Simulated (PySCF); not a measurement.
# What B97-2 and PBE0 cost for C6H8FNS

C6H8FNS (SMILES CSc1cc[nH]c1CF) has 17 atoms, and is taken here as neutral and with spin multiplicity 1. An NMR calculation at the PBE0/pcSseg-1 level (200 basis functions) took 52 s in PySCF, on 1 thread of an Arm Neoverse N1. Every run below took under a minute.

Neighbour distances include: C–S 1.76 to 1.82 Å, C–F 1.38 Å, C–N 1.35 to 1.36 Å, C–C 1.37 to 1.49 Å. NMR calculations, computed with PySCF 2.14.0 (with in-house routines). Settings: pcSseg-1 (200 functions); density fitting. Each one ran with 1 thread of an Arm Neoverse N1.
- B97-2 (continuum solvent, methanol): 53 s; mean C shielding 91.6 ppm, mean H shielding 26.59 ppm, HOMO–LUMO gap 6.05 eV
- PBE0: 52 s; mean C shielding 90.7 ppm, mean H shielding 26.76 ppm, HOMO–LUMO gap 6.20 eV

No ratio is drawn from the two times, since the runs differ in settings.

Each time is the wall time of a single run on a shared host, where other jobs can slow it. The results hold for the settings shown, and need not be converged.
